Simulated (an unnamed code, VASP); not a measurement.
# The cost of calculations on Mg5Zn11O16

The system is a periodic cell of composition Mg5Zn11O16. A run at the HSE06 level (64 atoms, 1×1×1 k mesh) took 3.8 min in the unnamed code, on 7 threads of an Arm Neoverse V2.

Cell: 64 atoms, space group P1, edges of 8.500 Å, angles of 90°, 9.60 Å³ per atom. Single point with forces, populations and analysis of states, run with the unnamed code. Settings: plane waves to 420 eV with PAW; a 1×1×1 k mesh; no spin polarisation. HSE06 took 3.8 min on 7 threads of an Arm Neoverse V2. Result: gap 3.46 eV, largest force 0.119 eV/Å.

The cell is the same as above. Single point with forces and stress, computed with VASP 6.6.1. Settings: plane waves to 700 eV with PAW (Mg, O, Zn); a 1×1×1 shifted k mesh; no spin polarisation; symmetry off. PBEsol result: gap 2.87 eV, pressure 0.5 GPa, largest force 0.074 eV/Å.

Times are wall-clock times, each measured once on a host shared with other jobs, which makes it rough. The times of the unnamed code are those of a development build of December 2026. Gaps are read on the k mesh, which can miss the band edges. The 1×1×1 mesh is coarse, and a denser one would cost more. The results hold for the settings shown, and need not be converged.
